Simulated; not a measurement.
# SnGe5 at 5 levels of theory: results, times and hardware

SnGe5 has 6 atoms, and is taken here as neutral and with spin multiplicity 1. A run at the MP2/def2-TZVP level (290 basis functions) took 61 s, on 4 threads of an Intel Xeon at 2.5 GHz, building on an earlier run. Every run below took under five minutes.

Neighbour distances: Sn–Ge 2.70 to 3.08 Å, Ge–Ge 2.44 to 2.72 Å. Single points, computed with an electronic-structure code. Settings: def2-TZVP (290 functions); no search from other starts; core potential; started from an earlier run. Each one ran with 4 threads of an Intel Xeon at 2.5 GHz.

| Method | Energy (hartree) | Correlation energy (hartree) | HOMO–LUMO gap (eV) | Dipole (D) | Wall time | Notes |
| --- | --- | --- | --- | --- | --- | --- |
| PBE-D4 | −10597.94441 | – | 1.72 | 0.63 | 18 s | also forces |
| B97M-V | −10597.49351 | – | 1.97 | – | 45 s |  |
| r²SCAN-D4 | −10599.50886 | – | 1.90 | – | 26 s |  |
| PBE0-D4 | −10598.18632 | – | 3.08 | – | 49 s |  |
| MP2 | −10591.82527 | −1.58323 | – | – | 61 s | 49 frozen orbitals |

No ratio to PBE-D4 is drawn for the higher levels, since the runs differ in settings.

The MP2 run was launched with `dft run in.yaml --threads 4 --pin off --events-out ev --progress --plain --max-ram 4787MiB`.

Times are wall-clock times, each measured once on a host shared with other jobs, which makes it rough. The times of the program are those of a development build of December 2026. The results hold for the settings shown, and need not be converged.
